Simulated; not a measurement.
# Timings for C2H8F2N2Si: HF, r²SCAN and more

C2H8F2N2Si has 15 atoms, and is taken here with a charge of +1 and with spin multiplicity 2. A run at the r²SCAN+rVV10/pcseg-2 level (326 basis functions) took 16 s, on 4 threads of an Intel Xeon 6975P-C (Granite Rapids).

Neighbour distances include: Si–F 1.59 Å, Si–N 1.68 Å, C–N 1.45 Å, N–H 1.01 Å. Single points, computed with an electronic-structure code. Settings: unrestricted. Each one ran with 4 threads of an Intel Xeon 6975P-C (Granite Rapids).

| Method | Basis | Energy (hartree) | Wall time | Notes |
| --- | --- | --- | --- | --- |
| r²SCAN+rVV10 | pcseg-2 (326 functions) | −679.44996 | 16 s | also forces |
| HF | def2-mTZVPP (201 functions) | −677.15676 | 4.8 s |  |
| B2GP-PLYP | STO-3G (47 functions) | −670.03596 | 2.3 s | 11 frozen orbitals; no search from other starts; also forces |

No ratio to r²SCAN+rVV10/pcseg-2 is drawn for B2GP-PLYP/STO-3G, since the runs differ in settings.

The r²SCAN+rVV10/pcseg-2 run was launched with `dft run in.yaml --threads 4 --pin off --events-out ev --progress --plain --max-ram 11315MiB`.

Times are wall-clock times, each measured once on a host shared with other jobs, which makes it rough. The times of the program are those of a development build of December 2026. Unless noted, its times include a search for a lower state from other starts. The results hold for the settings shown, and need not be converged.
